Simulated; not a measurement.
Timings for Al2Sb: PBE, PBE0 and more

Al2Sb has 3 atoms, and is taken here with a charge of +1 and with spin multiplicity 3, which need not be its ground state. A run at the PBE0-D4/def2-TZVP level (124 basis functions) took 5.0 s, on 4 threads of an Arm Neoverse V1. Every run below took under ten seconds.

Neighbour distances: Al–Sb 2.63 Å, Al–Al 2.58 Å. Single points, computed with an electronic-structure code. Settings: def2-TZVP (124 functions); unrestricted; no search from other starts; core potential. Each one ran with 4 threads of an Arm Neoverse V1.

Method     Energy (hartree)  Wall time  Notes
PBE-D4     −724.57916        1.7 s      started from an earlier run
r²SCAN-D4  −724.87951        5.0 s      started from an earlier run
PBE0-D4    −724.62483        5.0 s

No ratio to PBE-D4 is drawn for r²SCAN-D4 or PBE0-D4, because of different settings or a start from an earlier run.

The PBE0-D4 run was launched with:
    dft run in.yaml --threads 4 --pin off --events-out ev --progress --plain --max-ram 3916MiB

Each time is the wall time of a single run on a host shared with other jobs, which makes it rough. The times of the program are those of a development build of December 2026. The results hold for the settings shown, and need not be converged.
